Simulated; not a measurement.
# The cost of calculations on CHAlS2

CHAlS2 (SMILES [CH]1=[S]2[S][Al]12) has 5 atoms, and is taken here as neutral and with spin multiplicity 3, which need not be its ground state. A run at the r²SCAN-D4/def2-SVP level (73 basis functions) needed 6.3 s, on 1 thread of an Intel Xeon at 2.5 GHz (Skylake/Cascade Lake). Every run below took under ten seconds.

Neighbour distances include: S–S 2.06 Å, Al–S 2.30 to 2.73 Å, C–S 1.74 Å, Al–C 1.93 Å. Single points, run with an electronic-structure code. Settings: unrestricted. Each one ran with 1 thread of an Intel Xeon at 2.5 GHz (Skylake/Cascade Lake).

| Method | Basis | Energy (hartree) | Wall time | Notes |
| --- | --- | --- | --- | --- |
| r²SCAN-D4 | def2-SVP (73 functions) | −1077.02008 | 6.3 s | no search from other starts |
| HF | STO-3G (33 functions) | −1063.28880 | 1.8 s |  |

No cost ratio is given, since the runs differ in settings.

The r²SCAN-D4/def2-SVP run was launched with `dft run input.yaml --threads 1 --pin off --max-ram 2610MiB --events-out events.jsonl --progress --plain --runs-dir runs`.

Times are wall-clock times, each measured once on a shared host, where other jobs can slow it. The program was a development build of December 2026, and later builds may differ in speed. Unless noted, its times include a search for a lower state from other starts. The results hold for the settings shown, and need not be converged.
